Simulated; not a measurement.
# Timings for Hf7AlO15: PBE, HSE06 and more

The system is a supercell of composition Hf7AlO15. A run at the HSE06 level (23 atoms, 1×1×1 shifted k mesh) finished in 23 s, on 8 threads of an AMD EPYC 9R45 (Zen 5).

Cell: 23 atoms, edges of 7.192, 7.352 and 7.330 Å, angles of 58.7°, 60.8° and 60.5°, 11.91 Å³ per atom. Single points with forces, run with an electronic-structure code. Settings: spin-polarised; total moment held.
- PBE (plane waves to 420 eV with PAW (an earlier set); 2×2×2 shifted mesh): 17 s on one NVIDIA H100 GPU and 2 threads of an AMD EPYC 7R13 (Zen 3); gap 0.95 eV, largest force 0.391 eV/Å, net moment 1.00 μB
- r²SCAN (plane waves to 500 eV with PAW (an earlier set); 1×1×1 shifted mesh): 18 s on one NVIDIA H100 GPU and 2 threads of an AMD EPYC 7R13 (Zen 3); gap 1.47 eV, largest force 0.146 eV/Å, net moment 1.00 μB
- HSE06 (plane waves to 420 eV with PAW (an earlier set); 1×1×1 shifted mesh): 23 s on 8 threads of an AMD EPYC 9R45 (Zen 5); gap 2.09 eV, largest force 0.242 eV/Å, net moment 1.00 μB
- HSE06 (plane waves to 420 eV with PAW (an earlier set); 1×1×1 shifted mesh): 27 s on one NVIDIA H100 GPU and 2 threads of an AMD EPYC 7R13 (Zen 3); gap 2.09 eV, largest force 0.242 eV/Å, net moment 1.00 μB

No ratio to PBE is drawn for r²SCAN, HSE06 (CPU) or HSE06 (GPU), since the runs differ in hardware or settings. At one k point in this cell, the results of HSE06 (CPU) and HSE06 (GPU) may be off.

The HSE06 (CPU) run was launched with `dft run input.yaml --threads 8 --pin off --max-ram 19783MiB --backend cpu --events-out ev --progress --plain --runs-dir out`.

Times are wall-clock times, each measured once on a shared host, where other jobs can slow it. Other jobs may have used the GPU too. The program was a development build of December 2026, and later builds may differ in speed. With spin, its times can include a search for a lower state. Gaps lie between the cell's highest filled and lowest empty level on the k mesh. The 1×1×1 mesh is coarse, and a denser one would cost more. The results hold for the settings shown, and need not be converged.
